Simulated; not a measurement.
# How long does RPA@PBE take for RhPt5?

RhPt5 has 6 atoms, and is taken here with a charge of +1 and with spin multiplicity 1. A run at the RPA@PBE/def2-TZVP level (240 basis functions) took 86 s, on 4 threads of an Arm Neoverse V2, building on an earlier run. Every run below took under five minutes.

Neighbour distances: Pt–Pt 2.43 to 2.54 Å, Rh–Pt 2.41 to 2.46 Å. Single points, computed with an electronic-structure code. Settings: def2-TZVP (240 functions); no search from other starts; core potential; started from an earlier run. Each run used 4 threads of an Arm Neoverse V2.

| Method | Energy (hartree) | Correlation energy (hartree) | HOMO–LUMO gap (eV) | Wall time | Notes |
| --- | --- | --- | --- | --- | --- |
| PBE-D4 | −707.41564 | – | 0.07 | 8.5 s | also forces |
| B97M-V | −706.99410 | – | 0.35 | 27 s |  |
| r²SCAN-D4 | −707.41958 | – | 0.19 | 16 s |  |
| PBE0-D4 | −707.01160 | – | 1.95 | 17 s |  |
| r²SCAN0-D4 | −706.96256 | – | 2.15 | 18 s |  |
| r²SCANh-D4 | −707.23327 | – | 0.91 | 19 s |  |
| MP2 | −704.37117 | −2.94237 | – | 1.8 min | no frozen orbitals |
| RPA@PBE | −704.92260 | −3.76138 | – | 86 s | no frozen orbitals |

No ratio to PBE-D4 is drawn for the higher levels, since the runs differ in settings.

The RPA@PBE run was launched with `dft run in.yaml --threads 4 --pin off --events-out ev --progress --plain --max-ram 4787MiB`.

Each time is the wall time of a single run on a host shared with other jobs, which makes it rough. The times of the program are those of a development build of December 2026. Results belong to these settings; their convergence is not shown here.
